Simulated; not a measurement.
# How long does CCSD(T) take for SiH4OBrCl?

SiH4OBrCl has 8 atoms, and is taken here as neutral and with spin multiplicity 1. A run at the CCSD(T)/def2-TZVPP level (219 basis functions) needed 80 s, on 4 threads of an Intel Xeon at 2.7 GHz.

Neighbour distances include: Si–Cl 2.05 Å, Si–O 1.65 Å, Br–H 1.44 Å, Si–H 1.47 to 1.48 Å. No bond of normal length joins SiH3OCl and HBr, which come within 1.93 Å. The geometry need not be a minimum. Single points, run with an electronic-structure code. Hardware for each run: 4 threads of an Intel Xeon at 2.7 GHz.

| Method | Basis | Energy (hartree) | Correlation energy (hartree) | HOMO–LUMO gap (eV) | Wall time | Notes |
| --- | --- | --- | --- | --- | --- | --- |
| LDA | def2-TZVPP (219 functions) | −3394.86185 | – | – | 1.1 s |  |
| PBE-D4 | def2-TZVPP (219 functions) | −3400.83172 | – | – | 1.8 s |  |
| B97M-V | def2-TZVPP (219 functions) | −3400.95965 | – | – | 5.5 s |  |
| r²SCAN-D4 | def2-TZVPP (219 functions) | −3401.53131 | – | – | 2.9 s |  |
| HF | STO-3G (45 functions) | −3361.06826 | – | – | 0.25 s |  |
| B3LYP-D4 | def2-TZVPP (219 functions) | −3401.71859 | – | – | 2.8 s |  |
| PBE0-D4 | def2-TZVPP (219 functions) | −3400.98937 | – | 7.90 | 3.4 s |  |
| ωB97M-V | def2-TZVPP (219 functions) | −3401.42152 | – | – | 5.5 s |  |
| B2PLYP | def2-TZVPP (219 functions) | −3400.95768 | – | – | 4.4 s | 20 frozen orbitals |
| MP2 | def2-QZVPP (406 functions) | −3399.50103 | −1.21593 | – | 16 s | 20 frozen orbitals |
| RPA@PBE | def2-TZVPP (219 functions) | −3399.51105 | −1.35708 | – | 4.2 s | 20 frozen orbitals |
| CCSD(T) | def2-TZVPP (219 functions) | −3399.12928 | −0.91971 | – | 80 s | 20 frozen orbitals |

At the same numerical settings on the same kind of machine, B2PLYP/def2-TZVPP took about 2.5 times as long as PBE-D4/def2-TZVPP, RPA@PBE/def2-TZVPP about 2.4 times and CCSD(T)/def2-TZVPP about 45 times. No ratio to PBE-D4/def2-TZVPP is drawn for MP2/def2-QZVPP, since the runs differ in settings.

The CCSD(T)/def2-TZVPP run was launched with `dft run in.yaml --threads 4 --pin off --events-out ev --progress --plain --max-ram 9574MiB`.

Each time is the wall time of a single run on a shared host, where other jobs can slow it. The program was a development build of December 2026, and later builds may differ in speed. Unless noted, its times include a search for a lower state from other starts. The results hold for the settings shown, and need not be converged.
